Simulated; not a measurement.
# What PBE and PBE0 cost for BH2BrClF

BH2BrClF has 6 atoms, and is taken here as neutral and with spin multiplicity 1. A geometry optimisation at the PBE0-D4/def2-SVP level (88 basis functions) needed 38 s, on 2 threads of an Intel Xeon Platinum 8259CL (Cascade Lake).

Neighbour distances at the start: B–Br 2.00 Å, B–F 1.30 Å, Cl–H 1.33 Å, B–H 1.20 Å. No bond of normal length joins BHBrF and HCl, which come within 2.75 Å. Geometry optimisation, computed with an electronic-structure code. Settings: def2-SVP (88 functions). PBE0-D4 took 38 s on 2 threads of an Intel Xeon Platinum 8259CL (Cascade Lake). Result: energy −3159.20630 hartree, dipole 0.90 D.

Neighbour distances at the start: B–Br 2.01 Å, B–F 1.31 Å, Cl–H 1.34 Å, B–H 1.21 Å. No bond of normal length joins BHBrF and HCl, which come within 2.75 Å. Geometry optimisation, computed with an electronic-structure code. Settings: def2-SVP (88 functions). PBE took 11 s on 2 threads of an Arm Neoverse V2. Result: energy −3159.06660 hartree, dipole 0.87 D.

The PBE0-D4 run was launched with `dft run input.yaml --threads 2 --pin off --max-ram 3072MiB --backend cpu --events-out ev --progress --plain --runs-dir out`.

Times are wall-clock times, each measured once on a shared host, where other jobs can slow it. The program was a development build of December 2026, and later builds may differ in speed. Unless noted, its times include a search for a lower state from other starts. Results belong to these settings; their convergence is not shown here.
